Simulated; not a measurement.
# What HF and r²SCAN cost for InGePH4

InGePH4 (SMILES [PH2][GeH-][InH+]) has 7 atoms, and is taken here as neutral and with spin multiplicity 1. A run at the r²SCAN-D4/def2-SVP level (96 basis functions) took 2.1 s, on 2 threads of an Arm Neoverse V1. Every run below took under ten seconds.

Neighbour distances include: In–Ge 2.76 Å, Ge–P 2.35 Å, In–H 1.97 Å, Ge–H 1.64 Å. Single points, computed with an electronic-structure code. Each one ran with 2 threads of an Arm Neoverse V1.

| Method | Basis | Energy (hartree) | Wall time | Notes |
| --- | --- | --- | --- | --- |
| r²SCAN-D4 | def2-SVP (96 functions) | −2610.52848 | 2.1 s | no search from other starts; core potential |
| HF | STO-3G (58 functions) | −8073.76697 | 0.52 s |  |

No cost ratio is given, since the runs differ in settings.

The r²SCAN-D4/def2-SVP run was launched with `dft run input.yaml --threads 2 --pin off --max-ram 4350MiB --events-out events.jsonl --progress --plain --runs-dir runs`.

Times are wall-clock times, each measured once on a host shared with other jobs, which makes it rough. The times of the program are those of a development build of December 2026. Unless noted, its times include a search for a lower state from other starts. Results belong to these settings; their convergence is not shown here.
